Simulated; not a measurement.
# C3H9OSi at 11 levels of theory: results, times and hardware

C3H9OSi has 14 atoms, and is taken here as neutral and with spin multiplicity 2. A run at the CCSD(T)/def2-SVP level (119 basis functions) took 17 s, on 8 threads of an Arm Neoverse V1. Every run below took under a minute.

Neighbour distances: Si–O 1.69 Å, Si–C 1.86 to 1.89 Å, O–H 0.96 Å, C–H 1.10 Å. Single points, run with an electronic-structure code. Settings: def2-SVP (119 functions); unrestricted. Hardware for each run: 8 threads of an Arm Neoverse V1.

| Method | Energy (hartree) | Correlation energy (hartree) | Wall time | Notes |
| --- | --- | --- | --- | --- |
| PBE | −483.81628 | – | 1.0 s |  |
| SVWN5 | −481.37633 | – | 0.60 s |  |
| r²SCAN | −484.08994 | – | 2.2 s |  |
| HF | −482.43684 | – | 0.54 s |  |
| B3LYP | −484.24901 | – | 1.3 s |  |
| PBE0-D4 | −483.88648 | – | 1.2 s |  |
| ωB97M-V | −484.10016 | – | 5.4 s |  |
| B2PLYP | −483.88318 | – | 1.5 s | 9 frozen orbitals |
| MP2 | −483.12534 | −0.68850 | 0.64 s | 9 frozen orbitals |
| RPA@PBE | −483.55273 | −1.15699 | 1.8 s | 9 frozen orbitals |
| CCSD(T) | −483.20802 | −0.77118 | 17 s | 9 frozen orbitals |

No ratio to PBE is drawn for the higher levels, because of different settings or searches for a lower state. MP2 gives 89 % of the correlation energy of CCSD(T).

The CCSD(T) run was launched with `dft run job.yaml --threads 8 --pin off --max-ram 17400MiB --events-out events.jsonl --progress --plain --runs-dir runs`.

Each time is the wall time of a single run on a host shared with other jobs, which makes it rough. The program was a development build of December 2026, and later builds may differ in speed. Unless noted, its times include a search for a lower state from other starts. Results belong to these settings; their convergence is not shown here.
